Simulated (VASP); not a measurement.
# Mg16S15: results and run times by method

The system is a supercell of composition Mg16S15 with a charge of +2 per cell. A run at the r²SCANh level (31 atoms, 1×1×1 k mesh) needed 4.9 min in VASP, on one NVIDIA H100 GPU and 1 MPI rank on an AMD EPYC 7R13 (Zen 3).

Cell: 31 atoms, edges of 9.807 Å, angles of 109.5°, 23.42 Å³ per atom. Single point with forces and stress, run with VASP 6.6.1. Settings: plane waves to 520 eV with PAW (Mg, S); a 1×1×1 k mesh; no spin polarisation. r²SCANh (PRECFOCK = Fast) took 4.9 min on one NVIDIA H100 GPU and 1 MPI rank on an AMD EPYC 7R13 (Zen 3). Result: largest force 0.022 eV/Å.

The time of r²SCANh includes a first step with PBE, which took 46 s.

Another structure of this composition: 31 atoms, edges of 9.687 Å, angles of 109.5°, 22.57 Å³ per atom. Single point with forces, stress and fields on a grid, computed with VASP 6.6.1. Settings: plane waves to 520 eV with PAW (Mg, S); a 3×3×3 k mesh; no spin polarisation. LDA took 18 min with 1 MPI rank on an Intel Xeon Platinum 8488C (Sapphire Rapids). Result: largest force 0.029 eV/Å.

Each step of the r²SCANh run was launched with `mpirun -np 1 vasp_gam > vasp.out`.

Each time is the wall time of a single run on a shared host, where other jobs can slow it. Other jobs may have used the GPU too. The 1×1×1 mesh is coarse, and a denser one would cost more. The results hold for the settings shown, and need not be converged.
